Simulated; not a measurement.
# Timings for GaAlH2O2: HF and r²SCAN

GaAlH2O2 has 6 atoms, and is taken here as neutral and with spin multiplicity 1. A run at the r²SCAN-D4/def2-SVP level (88 basis functions) finished in 4.8 s, on 2 threads of an AMD EPYC (Zen 3). Every run below took under ten seconds.

Neighbour distances: Ga–O 1.87 Å, Al–O 1.58 to 1.97 Å, Al–H 1.53 Å, O–H 0.97 Å. Single points, computed with an electronic-structure code. Each run used 2 threads of an AMD EPYC (Zen 3).
- r²SCAN-D4 (def2-SVP, 88 functions; no search from other starts): 4.8 s; energy −2318.42182 hartree
- HF (STO-3G, 39 functions): 5.7 s; energy −2288.62142 hartree

No cost ratio is given, since the runs differ in settings.

The r²SCAN-D4/def2-SVP run was launched with `dft run input.yaml --threads 2 --pin off --max-ram 4350MiB --events-out events.jsonl --progress --plain --runs-dir runs`.

Times are wall-clock times, each measured once on a host shared with other jobs, which makes it rough. The times of the program are those of a development build of December 2026. Unless noted, its times include a search for a lower state from other starts. Results belong to these settings; their convergence is not shown here.
